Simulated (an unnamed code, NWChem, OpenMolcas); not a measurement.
# How long does CCSD(T) take for CH5FOSn?

CH5FOSn has 9 atoms, and is taken here with a charge of +1 and with spin multiplicity 2. A run at the CCSD(T)/def2-SVP level (93 basis functions) finished in 4.3 min in the unnamed code, on 1 thread of an Arm Neoverse V2.

Neighbour distances include: Sn–F 1.92 Å, Sn–O 1.95 Å, C–O 1.41 Å, Sn–H 1.69 to 1.70 Å. Single points, computed with the unnamed code. Settings: def2-SVP (93 functions); unrestricted; core potential. Each one ran with 1 thread of an Arm Neoverse V2.

| Method | Energy (hartree) | Correlation energy (hartree) | Wall time | Notes |
| --- | --- | --- | --- | --- |
| PBE | −429.70747 | – | 20 s |  |
| revPBE | −429.92089 | – | 20 s |  |
| r²SCAN | −429.91396 | – | 55 s |  |
| HF | −427.92239 | – | 14 s |  |
| B3LYP | −430.00981 | – | 29 s |  |
| PBE0 | −429.71423 | – | 29 s |  |
| ωB97M-V | −429.79951 | – | 4.9 min |  |
| B2PLYP | −429.46869 | – | 43 s | 7 frozen orbitals |
| MP2 | −428.50470 | −0.58231 | 13 s | 7 frozen orbitals |
| RPA@PBE | −428.84280 | −1.03060 | 38 s | 7 frozen orbitals |
| CCSD(T) | −428.56724 | −0.64485 | 4.3 min | 7 frozen orbitals |

No ratio to PBE is drawn for the higher levels, because of different settings or searches for a lower state. MP2 gives 90 % of the correlation energy of CCSD(T).

The geometry is the same as above. Single points, run with OpenMolcas 26.06. Settings: def2-SVP (93 functions); unrestricted; core potential. Hardware for each run: 1 thread of an AMD EPYC 7R43 (Zen 3).

| Method | Energy (hartree) |
| --- | --- |
| PBE | −429.70747 |
| r²SCAN | −429.91390 |
| HF | −427.92239 |
| PBE0 | −429.71423 |

The geometry is the same as above. Single points, run with NWChem 7.3.0. Settings: def2-SVP (93 functions); unrestricted; core potential. Each one ran with 1 thread of an Intel Xeon at 2.3 GHz.

| Method | Energy (hartree) | Correlation energy (hartree) | Notes |
| --- | --- | --- | --- |
| SVWN5 | −428.04248 | – |  |
| HF | −427.92239 | – |  |
| B3LYP | −430.00982 | – |  |
| MP2 | −428.50470 | −0.58231 | 7 frozen orbitals |

The CCSD(T) run was launched with `dft run run.yaml --threads 1 --pin off --max-ram 3480MiB --events-out events.jsonl --progress --plain --runs-dir runs`.

Times are wall-clock times, each measured once on a shared host, where other jobs can slow it. The unnamed code was a development build of December 2026, and later builds may differ in speed. Unless noted, its times include a search for a lower state from other starts. The results hold for the settings shown, and need not be converged.
